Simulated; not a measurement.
What r²SCAN and CCSD(T) cost for C4H2BrNO2

C4H2BrNO2 (SMILES O=Cc1ncc(Br)o1) has 10 atoms, and is taken here as neutral and with spin multiplicity 1. A run at the CCSD(T)/def2-SVP level (140 basis functions) finished in 44 s, on 4 threads of an Arm Neoverse V1.

Neighbour distances include: C–Br 1.86 Å, C–O 1.21 to 1.36 Å, C–N 1.30 to 1.37 Å, C–C 1.37 to 1.47 Å. Single points, computed with an electronic-structure code. Each run used 4 threads of an Arm Neoverse V1.

Method   Basis                       Energy (hartree)  Correlation energy (hartree)  Wall time  Notes
MP2      def2-TZVPP (293 functions)  −2930.86518       −1.54750                      11 s       16 frozen orbitals
CCSD(T)  def2-SVP (140 functions)    −2929.91069       −1.32744                      44 s       16 frozen orbitals

No ratio is drawn from the two times, since the runs differ in settings.

Another geometry was used too. Neighbour distances include: C–Br 1.85 Å, C–O 1.20 to 1.35 Å, C–N 1.31 to 1.35 Å, C–C 1.38 to 1.46 Å. Single point, run with an electronic-structure code. Settings: def2-SVP (140 functions); no search from other starts. r²SCAN-D4 took 2.2 s on 4 threads of an Arm Neoverse V1. Result: energy −2932.17201 hartree.

The CCSD(T)/def2-SVP run was launched with:
    dft run input.yaml --threads 4 --pin off --max-ram 7830MiB --events-out events.jsonl --progress --plain --runs-dir runs

Each time is the wall time of a single run on a shared host, where other jobs can slow it. The times of the program are those of a development build of December 2026. Unless noted, its times include a search for a lower state from other starts. The results hold for the settings shown, and need not be converged.
